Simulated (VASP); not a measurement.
# How long does r²SCAN take for RuSnO3?

The system is a crystal of composition RuSnO3. A run at the r²SCAN level (5 atoms, 5×5×5 k mesh) took 74 s in VASP, with 1 MPI rank on an AMD EPYC 7R13 (Zen 3). Every run below took under five minutes.

Cell: 5 atoms, space group Pm-3m, edges of 3.682 Å, angles of 90°, 9.99 Å³ per atom. Single points, run with VASP 6.6.1. Settings: a 5×5×5 k mesh; no spin polarisation. Hardware for each run: 1 MPI rank on an AMD EPYC 7R13 (Zen 3).
- PBE (plane waves to 600 eV with PAW (O, Ru_pv, Sn_d)): 19 s; no gap, pressure 78.1 GPa
- r²SCAN (plane waves to 660 eV with PAW (O, Ru_pv, Sn_d)): 74 s; no gap, pressure 73.7 GPa

No ratio is drawn from the two times, since the runs differ in settings. The time of r²SCAN includes a first step with PBE, which took 17 s. A busy host probably lengthened the runs of PBE and r²SCAN.

Each step of the r²SCAN run was launched with `mpirun -np 1 vasp_std > vasp.out`.

Times are wall-clock times, each measured once on a host shared with other jobs, which makes it rough. Results belong to these settings; their convergence is not shown here.
